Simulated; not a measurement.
# How long does CCSD(T) take for CH3AlN?

CH3AlN has 6 atoms, and is taken here as neutral and with spin multiplicity 2. A run at the CCSD(T)/def2-TZVPP level (146 basis functions) needed 32 s, on 2 threads of an Intel Xeon Platinum 8259CL (Cascade Lake).

Neighbour distances: Al–N 1.78 Å, C–N 1.20 Å, Al–H 1.58 Å, C–H 1.10 Å. Single points, run with an electronic-structure code. Settings: def2-TZVPP (146 functions); unrestricted. Each one ran with 2 threads of an Intel Xeon Platinum 8259CL (Cascade Lake).
- PBE-D4: 2.1 s; energy −336.81899 hartree
- r²SCAN-D4: 4.2 s; energy −336.99124 hartree
- B3LYP-D4: 2.8 s; energy −337.10811 hartree
- PBE0-D4: 2.8 s; energy −336.84228 hartree
- ωB97M-V: 8.0 s; energy −337.01387 hartree
- CCSD(T) (7 frozen orbitals): 32 s; energy −336.43839 hartree, correlation energy −0.45830 hartree

No ratio to PBE-D4 is drawn for the higher levels, because of different settings or searches for a lower state.

The CCSD(T) run was launched with `dft run in.yaml --threads 2 --pin off --events-out ev --progress --plain --max-ram 4352MiB`.

Times are wall-clock times, each measured once on a host shared with other jobs, which makes it rough. The program was a development build of December 2026, and later builds may differ in speed. Unless noted, its times include a search for a lower state from other starts. Results belong to these settings; their convergence is not shown here.
